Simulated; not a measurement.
# How long does PBE0 take for Sn8?

Sn8 has 8 atoms, and is taken here as neutral and with spin multiplicity 1. A run at the PBE0-D4/def2-TZVP level (400 basis functions) took 39 s, on 4 threads of an Arm Neoverse V2, building on an earlier run.

Neighbour distances: Sn–Sn 2.84 to 3.43 Å. Single points, computed with an electronic-structure code. Settings: def2-TZVP (400 functions); no search from other starts; core potential; started from an earlier run. Hardware for each run: 4 threads of an Arm Neoverse V2.
- PBE-D4 (also forces): 15 s; energy −1714.80168 hartree, HOMO–LUMO gap 0.61 eV, dipole 0.40 D
- r²SCAN-D4: 27 s; energy −1715.40748 hartree, HOMO–LUMO gap 0.73 eV
- PBE0-D4: 39 s; energy −1714.83452 hartree, HOMO–LUMO gap 1.70 eV

No ratio to PBE-D4 is drawn for r²SCAN-D4 or PBE0-D4, since the runs differ in settings.

The PBE0-D4 run was launched with `dft run in.yaml --threads 4 --pin off --events-out ev --progress --plain --max-ram 6963MiB`.

Each time is the wall time of a single run on a host shared with other jobs, which makes it rough. The program was a development build of December 2026, and later builds may differ in speed. The results hold for the settings shown, and need not be converged.
